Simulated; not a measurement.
BGeNH: results and run times by method

BGeNH has 4 atoms, and is taken here as neutral and with spin multiplicity 2. A run at the CCSDT(Q)/cc-pVDZ level (60 basis functions) needed 50 s, on 1 thread of an Arm Neoverse V2. Every run below took under a minute.

Neighbour distances: Ge–N 1.85 Å, B–Ge 2.22 Å, B–N 1.31 Å, B–H 1.18 Å. Single points, run with an electronic-structure code. Each run used 1 thread of an Arm Neoverse V2.

Method         Basis                    Energy (hartree)  Correlation energy (hartree)  Wall time  Notes
PBE            cc-pVDZ (60 functions)   −2156.72813       –                             3.2 s      unrestricted
B97M-V         cc-pVDZ (60 functions)   −2156.74934       –                             15 s       unrestricted
r²SCAN         cc-pVDZ (60 functions)   −2157.08536       –                             9.0 s      unrestricted
HF             cc-pVDZ (60 functions)   −2155.02584       –                             2.4 s      unrestricted
B3LYP          cc-pVDZ (60 functions)   −2157.19428       –                             2.5 s      unrestricted
PBE0           cc-pVDZ (60 functions)   −2156.78164       –                             2.8 s      unrestricted
ωB97M-V        cc-pVDZ (60 functions)   −2157.00582       –                             11 s       unrestricted
PBE-QIDH       cc-pVDZ (60 functions)   −2156.35918       –                             3.4 s      16 frozen orbitals; unrestricted
MP2            def2-SVP (65 functions)  −2155.03359       −0.31431                      3.6 s      16 frozen orbitals; restricted open-shell
RPA@PBE        cc-pVDZ (60 functions)   −2155.49633       −0.50558                      4.6 s      16 frozen orbitals; unrestricted
MRCISD+Q(9,9)  cc-pVDZ (60 functions)   −2155.36570       –                             32 s       frozen core; restricted open-shell
CCSD           cc-pVDZ (60 functions)   −2155.36974       −0.34390                      10 s       11 frozen orbitals; unrestricted
CCSD(T)        cc-pVDZ (60 functions)   −2155.36765       −0.34181                      8.5 s      16 frozen orbitals; unrestricted
CCSDT(Q)       cc-pVDZ (60 functions)   −2155.36996       −0.34411                      50 s       16 frozen orbitals; unrestricted

No ratio to PBE/cc-pVDZ is drawn for the higher levels, because of different settings or searches for a lower state. CCSDT(Q)/cc-pVDZ lies 2.31 millihartree below CCSD(T)/cc-pVDZ.

The CCSDT(Q)/cc-pVDZ run was launched with:
    dft run in.yaml --threads 1 --pin off --events-out ev --progress --plain --max-ram 2393MiB

Each time is the wall time of a single run on a shared host, where other jobs can slow it. The times of the program are those of a development build of December 2026. Unless noted, its times include a search for a lower state from other starts. Results belong to these settings; their convergence is not shown here.
